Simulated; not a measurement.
# Timings for GaSiNH6: HF and r²SCAN

GaSiNH6 has 9 atoms, and is taken here as neutral and with spin multiplicity 1. A run at the r²SCAN-D4/def2-SVP level (94 basis functions) finished in 4.2 s, on 2 threads of an AMD EPYC (Zen 3). Every run below took under ten seconds.

Neighbour distances include: Ga–Si 2.65 Å, Ga–N 2.15 Å, Si–N 1.79 Å, Ga–H 1.54 to 1.55 Å. Single points, computed with an electronic-structure code. Each run used 2 threads of an AMD EPYC (Zen 3).
- r²SCAN-D4 (def2-SVP, 94 functions; no search from other starts): 4.2 s; energy −2272.20978 hartree
- HF (STO-3G, 38 functions): 0.91 s; energy −2243.68905 hartree

No ratio is drawn from the two times, since the runs differ in settings.

The r²SCAN-D4/def2-SVP run was launched with `dft run input.yaml --threads 2 --pin off --max-ram 4350MiB --events-out events.jsonl --progress --plain --runs-dir runs`.

Times are wall-clock times, each measured once on a host shared with other jobs, which makes it rough. The times of the program are those of a development build of December 2026. Unless noted, its times include a search for a lower state from other starts. The results hold for the settings shown, and need not be converged.
